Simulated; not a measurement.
How long does CCSD(T) take for CH4BSi?

CH4BSi has 7 atoms, and is taken here as neutral and with spin multiplicity 2. A run at the CCSD(T)/def2-TZVPP level (160 basis functions) took 1.7 min, on 2 threads of an Arm Neoverse N1.

Neighbour distances: Si–C 1.69 Å, B–C 1.46 Å, Si–H 1.48 Å, B–H 1.20 Å. Single points, run with an electronic-structure code. Settings: def2-TZVPP (160 functions); unrestricted. Each one ran with 2 threads of an Arm Neoverse N1.

Method     Energy (hartree)  Correlation energy (hartree)  Wall time  Notes
PBE-D4     −354.50379        –                             3.7 s
r²SCAN-D4  −354.68307        –                             14 s
B3LYP-D4   −354.79186        –                             7.0 s
PBE0-D4    −354.54018        –                             7.5 s
ωB97M-V    −354.68624        –                             21 s
CCSD(T)    −354.13570        −0.40767                      1.7 min    7 frozen orbitals

No ratio to PBE-D4 is drawn for the higher levels, because of different settings or searches for a lower state. ⟨S²⟩ of the unrestricted determinant reaches 1.01, against 0.75 for a pure spin state. The T1 diagnostic reaches 0.058, so coupled cluster is less dependable here than usual.

The CCSD(T) run was launched with:
    dft run in.yaml --threads 2 --pin off --events-out ev --progress --plain --max-ram 4352MiB

Times are wall-clock times, each measured once on a host shared with other jobs, which makes it rough. The program was a development build of December 2026, and later builds may differ in speed. Unless noted, its times include a search for a lower state from other starts. The results hold for the settings shown, and need not be converged.
